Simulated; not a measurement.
# The cost of calculations on CH2BF2

CH2BF2 has 6 atoms, and is taken here with a charge of +1 and with spin multiplicity 1. A run at the r²SCAN-D4/def2-SVP level (66 basis functions) finished in 3.1 s, on 1 thread of an AMD EPYC (Zen 3). Every run below took under ten seconds.

Neighbour distances: C–F 1.50 Å, B–F 1.24 to 1.47 Å, B–C 1.49 Å, C–H 1.09 Å. Single points, computed with an electronic-structure code. Hardware for each run: 1 thread of an AMD EPYC (Zen 3).

| Method | Basis | Energy (hartree) | Wall time | Notes |
| --- | --- | --- | --- | --- |
| r²SCAN-D4 | def2-SVP (66 functions) | −263.19525 | 3.1 s | no search from other starts |
| HF | STO-3G (22 functions) | −258.81670 | 0.79 s |  |

No cost ratio is given, since the runs differ in settings.

The r²SCAN-D4/def2-SVP run was launched with `dft run input.yaml --threads 1 --pin off --max-ram 2610MiB --events-out events.jsonl --progress --plain --runs-dir runs`.

Times are wall-clock times, each measured once on a host shared with other jobs, which makes it rough. The times of the program are those of a development build of December 2026. Unless noted, its times include a search for a lower state from other starts. The results hold for the settings shown, and need not be converged.
